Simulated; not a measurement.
# How long does CCSD(T) take for CH6Al2FNSi?

CH6Al2FNSi (SMILES F[SiH]([AlH2])[N]1[CH2][AlH]1) has 12 atoms, and is taken here as neutral and with spin multiplicity 1. A run at the CCSD(T)/def2-TZVPP level (303 basis functions) took 9.0 min, on 4 threads of an Intel Xeon Platinum 8259CL (Cascade Lake). Every run below took under ten minutes.

Neighbour distances include: Al–Si 2.47 Å, Si–F 1.62 Å, Si–N 1.70 Å, Al–N 1.75 Å. Single points, run with an electronic-structure code. Each one ran with 4 threads of an Intel Xeon Platinum 8259CL (Cascade Lake).

| Method | Basis | Energy (hartree) | Correlation energy (hartree) | HOMO–LUMO gap (eV) | Dipole (D) | Wall time | Notes |
| --- | --- | --- | --- | --- | --- | --- | --- |
| LDA | def2-TZVPP (303 functions) | −966.06180 | – | 2.91 | – | 2.5 s |  |
| BLYP-D4 | def2-TZVPP (303 functions) | −970.77812 | – | 3.01 | – | 3.3 s |  |
| B97M-V | def2-TZVPP (303 functions) | −970.57098 | – | 3.31 | – | 11 s |  |
| r²SCAN-D4 | def2-TZVPP (303 functions) | −970.62152 | – | 3.46 | 3.05 | 6.5 s | also forces |
| HSE06-D4 | def2-TZVPP (303 functions) | −970.21448 | – | 4.10 | – | 6.0 s |  |
| PBE0-D4 | def2-TZVPP (303 functions) | −970.24297 | – | 4.86 | – | 5.5 s |  |
| ωB97X-V | def2-TZVPP (303 functions) | −970.60921 | – | 9.02 | – | 12 s |  |
| B2PLYP | def2-TZVPP (303 functions) | −970.31136 | – | – | – | 10 s | 18 frozen orbitals |
| MP2 | def2-QZVPP (561 functions) | −969.15222 | −0.96232 | – | – | 38 s | 18 frozen orbitals |
| RPA@PBE | def2-TZVPP (303 functions) | −969.57545 | −1.50023 | – | – | 8.0 s | 18 frozen orbitals |
| CCSD(T) | def2-TZVPP (303 functions) | −969.13262 | −0.97564 | – | – | 9.0 min | 18 frozen orbitals |

On like hardware and at like settings, B2PLYP/def2-TZVPP took about 4.1 times as long as LDA/def2-TZVPP, RPA@PBE/def2-TZVPP about 3.3 times and CCSD(T)/def2-TZVPP about 220 times. No ratio to LDA/def2-TZVPP is drawn for r²SCAN-D4/def2-TZVPP or MP2/def2-QZVPP, since the runs differ in settings.

The CCSD(T)/def2-TZVPP run was launched with `dft run in.yaml --threads 4 --pin off --events-out ev --progress --plain --max-ram 10444MiB`.

Each time is the wall time of a single run on a shared host, where other jobs can slow it. The program was a development build of December 2026, and later builds may differ in speed. Unless noted, its times include a search for a lower state from other starts. The results hold for the settings shown, and need not be converged.
